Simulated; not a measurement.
# Timings for EuLaAl4: PBEsol and r²SCAN

The system is a periodic cell of composition EuLaAl4. A run at the r²SCAN level (24 atoms, 3×3×3 k mesh) took 55 s, on 8 threads of an Arm Neoverse V1. Every run below took under a minute.

Cell: 24 atoms, space group F-43m, edges of 7.997 Å, angles of 90°, 21.31 Å³ per atom. Single point with forces, stress, populations and fields on a grid, run with an electronic-structure code. Settings: plane waves to 420 eV with PAW; a 3×3×3 k mesh; spin-polarised. PBEsol took 21 s on 8 threads of an Intel Xeon Platinum 8375C (Ice Lake). Result: no gap, pressure 0.1 GPa, net moment 28.85 μB.

Another cell: 24 atoms, space group F-43m, edges of 8.077 Å, angles of 90°, 21.96 Å³ per atom. Single point with forces, stress, populations and fields on a grid, computed with an electronic-structure code. Settings: plane waves to 500 eV with PAW; a 3×3×3 k mesh; spin-polarised. r²SCAN took 55 s on 8 threads of an Arm Neoverse V1. Result: no gap, pressure 0.1 GPa, largest force 0.015 eV/Å, net moment 29.64 μB.

The r²SCAN run was launched with `dft run input.yaml --threads 8 --pin off --max-ram 14336MiB --backend cpu --events-out ev --progress --plain --runs-dir out`.

Times are wall-clock times, each measured once on a shared host, where other jobs can slow it. The times of the program are those of a development build of December 2026. Some runs may not have reached the lowest state. Results belong to these settings; their convergence is not shown here.
